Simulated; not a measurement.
# The cost of calculations on Ba2V3Tl5O12

The system is a periodic cell of composition Ba2V3Tl5O12. A run at the r²SCAN level (22 atoms, 6×6×6 k mesh) needed 57 s, on 3 threads of an Intel Xeon Platinum 8375C (Ice Lake). Every run below took under a minute.

Cell: 22 atoms, space group P-3m1, edges of 8.154, 8.154 and 6.921 Å, angles of 90°, 90° and 120°, 18.12 Å³ per atom. Single points with forces and stress, run with an electronic-structure code. Settings: no spin polarisation.

| Method | Basis | k mesh | Gap (eV) | Pressure (GPa) | Largest force (eV/Å) | Wall time | Hardware |
| --- | --- | --- | --- | --- | --- | --- | --- |
| PBE | PAW, 420 eV | 3×3×4 | none | 0.2 | 0.066 | 4.1 s | 8 threads, Intel Xeon Platinum 8375C (Ice Lake) |
| r²SCAN | PAW, 500 eV | 6×6×6 | none | −3.0 | 0.353 | 57 s | 3 threads, Intel Xeon Platinum 8375C (Ice Lake) |

No cost ratio is given, since the runs differ in hardware and settings.

The r²SCAN run was launched with `dft run input.yaml --threads 3 --pin off --max-ram 10752MiB --backend cpu --events-out ev --progress --plain --runs-dir out`.

Each time is the wall time of a single run on a host shared with other jobs, which makes it rough. The program was a development build of December 2026, and later builds may differ in speed. The results hold for the settings shown, and need not be converged.
